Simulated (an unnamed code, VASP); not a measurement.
# Timings for Ga14AlAs16: PBE, r²SCANh and more

The system is a supercell of composition Ga14AlAs16 with a charge of −3 per cell. A run at the r²SCANh level (31 atoms, 1×1×1 k mesh) needed 16 min in VASP, with 1 MPI rank on an AMD EPYC (Zen 5).

Cell: 31 atoms, edges of 9.812 Å, angles of 109.5°, 23.46 Å³ per atom. Single points with forces and stress, computed with VASP 6.6.1. Settings: a 1×1×1 k mesh; no spin polarisation. Hardware for each run: 1 MPI rank on an AMD EPYC (Zen 5).

| Method | Basis | Largest force (eV/Å) | Wall time | Notes |
| --- | --- | --- | --- | --- |
| PBE | PAW (Al, As, Ga_d), 400 eV | 0.035 | 2.0 min |  |
| r²SCANh | PAW (Al, As, Ga_d), 440 eV | 0.428 | 16 min | PRECFOCK = Fast; also fields on a grid |

No cost ratio is given, since the runs differ in settings. The time of r²SCANh includes a first step with PBE, which took 2.5 min.

Cell: 31 atoms, edges of 9.812 Å, angles of 109.5°, 23.46 Å³ per atom. Its atoms' positions may differ from those above. Single points with forces, computed with the unnamed code. Settings: no spin polarisation. Each run used 8 threads of an Arm Neoverse V1.

| Method | Basis | k mesh | Gap (eV) | Largest force (eV/Å) |
| --- | --- | --- | --- | --- |
| PBE | PAW (an earlier set), 420 eV | 2×2×2 shifted | 1.56 | 0.164 |
| r²SCAN | PAW (an earlier set), 500 eV | 1×1×1 shifted | 1.89 | 0.386 |

Each step of the r²SCANh run was launched with `mpirun -np 1 vasp_gam > vasp.out`.

Each time is the wall time of a single run on a host shared with other jobs, which makes it rough. The unnamed code was a development build of December 2026. Gaps lie between the cell's highest filled and lowest empty level on the k mesh. The 1×1×1 mesh is coarse, and a denser one would cost more. Results belong to these settings; their convergence is not shown here.
